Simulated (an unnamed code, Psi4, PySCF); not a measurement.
# CuCl2 at 15 levels of theory: results, times and hardware

CuCl2 has 3 atoms, and is taken here with a charge of −1 and with spin multiplicity 1. A run at the CCSD(T)/def2-TZVPPD level (169 basis functions) took 5.5 s in the unnamed code, on 4 threads of an Arm Neoverse V2, building on an earlier run.

Neighbour distances: Cu–Cl 2.16 Å. Single points, computed with the unnamed code. Settings: no search from other starts; started from an earlier run. Each run used 4 threads of an Arm Neoverse V2.

| Method | Basis | Energy (hartree) | Correlation energy (hartree) | HOMO–LUMO gap (eV) | Wall time | Notes |
| --- | --- | --- | --- | --- | --- | --- |
| BLYP-D4 | def2-TZVPD (140 functions) | −2561.26892 | – | 3.44 | 1.0 s |  |
| PBE-D4 | def2-TZVPD (140 functions) | −2560.55454 | – | 3.50 | 1.0 s |  |
| B97M-V | def2-TZVPD (140 functions) | −2560.59173 | – | 3.87 | 3.6 s |  |
| r²SCAN-D4 | def2-TZVPD (140 functions) | −2561.09778 | – | 4.06 | 2.6 s |  |
| HF | def2-TZVPD (140 functions) | −2558.15089 | – | 10.78 | 1.0 s |  |
| BHLYP-D4 | def2-TZVPD (140 functions) | −2561.10901 | – | 7.65 | 1.7 s |  |
| HSE06-D4 | def2-TZVPD (140 functions) | −2560.60332 | – | 5.06 | 2.3 s | also forces |
| PBE0-D4 | def2-TZVPD (140 functions) | −2560.62194 | – | 5.77 | 1.7 s |  |
| PBE-QIDH | def2-TZVPD (140 functions) | −2560.17051 | – | – | 2.6 s | 19 frozen orbitals |
| MP2 | def2-TZVPD (140 functions) | −2558.98264 | −0.83174 | – | 1.1 s | 19 frozen orbitals |
| RPA@PBE | def2-TZVPD (140 functions) | −2559.24965 | −1.16703 | – | 2.0 s | 19 frozen orbitals |
| CCSD(T) | def2-TZVPPD (169 functions) | −2559.06656 | −0.91456 | – | 5.5 s | 19 frozen orbitals |

No ratio to PBE-D4/def2-TZVPD is drawn for the higher levels, because of different settings or a start from an earlier run.

Another geometry was used too. Neighbour distances: Cu–Cl 2.08 Å. Single point, computed with PySCF 2.14.0. Settings: def2-TZVPP (148 functions); density fitting with def2-universal-jkfit. G₀W₀@HF result: HOMO–LUMO gap 10.55 eV.

The GW gap is that between quasiparticle levels.

The geometry is the same as just above. Single points, computed with Psi4 1.11.

| Method | Basis | Energy (hartree) | Correlation energy (hartree) | HOMO–LUMO gap (eV) | Notes |
| --- | --- | --- | --- | --- | --- |
| HF | def2-SVPD (88 functions) | −2557.62332 | – | 10.99 | also forces |
| PBE0 | def2-SVP (67 functions) | −2560.03237 | – | 5.88 | also forces |
| MP2 | def2-SVPD (88 functions) | −2558.33831 | −0.71499 | – | 15 frozen orbitals |
| CCSD | def2-SVPD (88 functions) | −2558.31057 | −0.68725 | – | 15 frozen orbitals |

MP2/def2-SVPD gives 104 % of the correlation energy of CCSD/def2-SVPD.

The CCSD(T)/def2-TZVPPD run was launched with `dft run in.yaml --threads 4 --pin off --events-out ev --progress --plain --max-ram 3916MiB`.

Each time is the wall time of a single run on a host shared with other jobs, which makes it rough. The unnamed code was a development build of December 2026, and later builds may differ in speed. The results hold for the settings shown, and need not be converged.
